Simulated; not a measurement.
# Timings for Hf6AlO16: PBE, HSE06 and more

The system is a supercell of composition Hf6AlO16 with a charge of −4 per cell. A run at the HSE06 level (23 atoms, 1×1×1 shifted k mesh) needed 32 s, on 8 threads of an Intel Xeon 6975P-C (Granite Rapids). Every run below took under a minute.

Cell: 23 atoms, edges of 7.471, 6.784 and 7.336 Å, angles of 63.8°, 65.7° and 61.7°, 12.35 Å³ per atom. Single points with forces, run with an electronic-structure code. Settings: spin-polarised; total moment held. Each one ran with 8 threads of an Intel Xeon 6975P-C (Granite Rapids).

| Method | Basis | k mesh | Gap (eV) | Largest force (eV/Å) | Net moment (μB) | Wall time |
| --- | --- | --- | --- | --- | --- | --- |
| PBE | PAW (an earlier set), 420 eV | 2×2×2 shifted | 1.07 | 0.307 | 1.00 | 8.3 s |
| r²SCAN | PAW (an earlier set), 500 eV | 1×1×1 shifted | 1.73 | 0.263 | 1.00 | 8.3 s |
| HSE06 | PAW (an earlier set), 420 eV | 1×1×1 shifted | 3.06 | 0.394 | 1.00 | 32 s |

No ratio to PBE is drawn for r²SCAN or HSE06, since the runs differ in settings. At one k point in this cell, the results of HSE06 may be off.

The HSE06 run was launched with `dft run input.yaml --threads 8 --pin off --max-ram 18841MiB --backend cpu --events-out ev --progress --plain --runs-dir out`.

Times are wall-clock times, each measured once on a host shared with other jobs, which makes it rough. The program was a development build of December 2026, and later builds may differ in speed. With spin, its times can include a search for a lower state. Gaps lie between the cell's highest filled and lowest empty level on the k mesh. The 1×1×1 mesh is coarse, and a denser one would cost more. Results belong to these settings; their convergence is not shown here.
